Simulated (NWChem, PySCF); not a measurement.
Timings for C3H2OS: HF and more

C3H2OS (SMILES O=c1cc1S) has 7 atoms, and is taken here as neutral and with spin multiplicity 1.

Neighbour distances include: C–S 1.70 Å, C–O 1.19 Å, C–C 1.36 to 1.45 Å, S–H 1.34 Å. Single points with forces, computed with NWChem 7.3.0. Each run used 1 thread of an Intel Xeon 6975P-C (Granite Rapids).

Method  Basis                  Energy (hartree)  HOMO–LUMO gap (eV)  Dipole (D)  Wall time  Notes
HF      3-21G (53 functions)   −584.00463        13.29               3.05        2.3 s
B3LYP   6-31G* (83 functions)  −588.84048        5.74                3.07        27 s       Cartesian functions
TPSSh   6-31G* (78 functions)  −588.85109        4.93                2.96        35 s

No ratio to HF/3-21G is drawn for B3LYP/6-31G* or TPSSh/6-31G*, since the runs differ in settings.

The geometry is the same as above. Single point, computed with PySCF 2.14.0. Settings: 6-31++G** (111 functions); sfX2C; Cartesian functions; CCSD(T) (9 frozen orbitals). Result: energy −588.85989 hartree, correlation energy −0.74288 hartree.

The CCSD(T)/6-31++G** run was launched with:
    OMP_NUM_THREADS=1 python run.py

Each time is the wall time of a single run on a shared host, where other jobs can slow it. Results belong to these settings; their convergence is not shown here.
